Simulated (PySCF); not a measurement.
# How long does ωB97X take for C6H10FO2?

C6H10FO2 (SMILES CCCC(F)C=C([O-])O) has 19 atoms, and is taken here with a charge of −1 and with spin multiplicity 1. A run at the ωB97X-D3(BJ)/ma-def2-SVP level (212 basis functions) took 18 s in PySCF, on 1 thread of an Arm Neoverse V1. Every run below took under five minutes.

Neighbour distances include: C–F 1.48 Å, C–O 1.25 to 1.40 Å, C–C 1.39 to 1.53 Å, O–H 0.97 Å. Single points, computed with PySCF 2.14.0 (with in-house routines). Settings: density fitting. Each run used 1 thread of an Arm Neoverse V1.
- PBE-D3(BJ) (def2-SVPD, 269 functions; continuum solvent, N,N-dimethylformamide): 19 s; energy −484.22394 hartree, HOMO–LUMO gap 4.14 eV
- M06-L (aug-cc-pVDZ, 297 functions; continuum solvent, benzonitrile): 68 s; energy −485.08310 hartree, HOMO–LUMO gap 3.92 eV
- ωB97X-D3(BJ) (ma-def2-SVP, 212 functions; continuum solvent, dichloromethane): 18 s; energy −484.90639 hartree, HOMO–LUMO gap 9.15 eV

No ratio to PBE-D3(BJ)/def2-SVPD is drawn for M06-L/aug-cc-pVDZ or ωB97X-D3(BJ)/ma-def2-SVP, since the runs differ in settings.

Times are wall-clock times, each measured once on a host shared with other jobs, which makes it rough. Results belong to these settings; their convergence is not shown here.
